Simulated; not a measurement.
# Timings for B2N3: PBE, CCSD(T) and more

B2N3 has 5 atoms, and is taken here with a charge of −1 and with spin multiplicity 3, which need not be its ground state. A run at the CCSD(T)/def2-TZVPPD level (185 basis functions) took 8.7 min, on 4 threads of an Arm Neoverse V2, building on an earlier run. Every run below took under ten minutes.

Neighbour distances: B–N 1.32 to 1.33 Å. Single points, computed with an electronic-structure code. Settings: unrestricted; no search from other starts. Hardware for each run: 4 threads of an Arm Neoverse V2.

| Method | Basis | Energy (hartree) | Correlation energy (hartree) | Wall time | Notes |
| --- | --- | --- | --- | --- | --- |
| PBE-D4 | def2-TZVPD (185 functions) | −213.79915 | – | 2.0 s | started from an earlier run |
| r²SCAN-D4 | def2-TZVPD (185 functions) | −213.93289 | – | 8.5 s | started from an earlier run |
| HF | 6-31G (45 functions) | −212.64724 | – | 0.60 s |  |
| B3LYP-D4 | def2-TZVPD (185 functions) | −214.06441 | – | 12 s | started from an earlier run |
| HSE06-D4 | def2-TZVPD (185 functions) | −213.77036 | – | 11 s | started from an earlier run |
| PBE0-D4 | def2-TZVPD (185 functions) | −213.78062 | – | 9.5 s | started from an earlier run |
| B2PLYP | def2-TZVPD (185 functions) | −213.87170 | – | 29 s | 5 frozen orbitals; started from an earlier run |
| MP2 | def2-TZVPD (185 functions) | −213.51084 | −0.69089 | 39 s | 5 frozen orbitals; started from an earlier run |
| RPA@PBE | def2-TZVPD (185 functions) | −213.91564 | −1.22111 | 3.6 s | 5 frozen orbitals; started from an earlier run |
| CCSD(T) | def2-TZVPPD (185 functions) | −213.57915 | −0.75920 | 8.7 min | 5 frozen orbitals; started from an earlier run |

No ratio to PBE-D4/def2-TZVPD is drawn for the higher levels, because of different settings or a start from an earlier run.

The CCSD(T)/def2-TZVPPD run was launched with `dft run in.yaml --threads 4 --pin off --events-out ev --progress --plain --max-ram 3916MiB`.

Each time is the wall time of a single run on a shared host, where other jobs can slow it. The times of the program are those of a development build of December 2026. The results hold for the settings shown, and need not be converged.
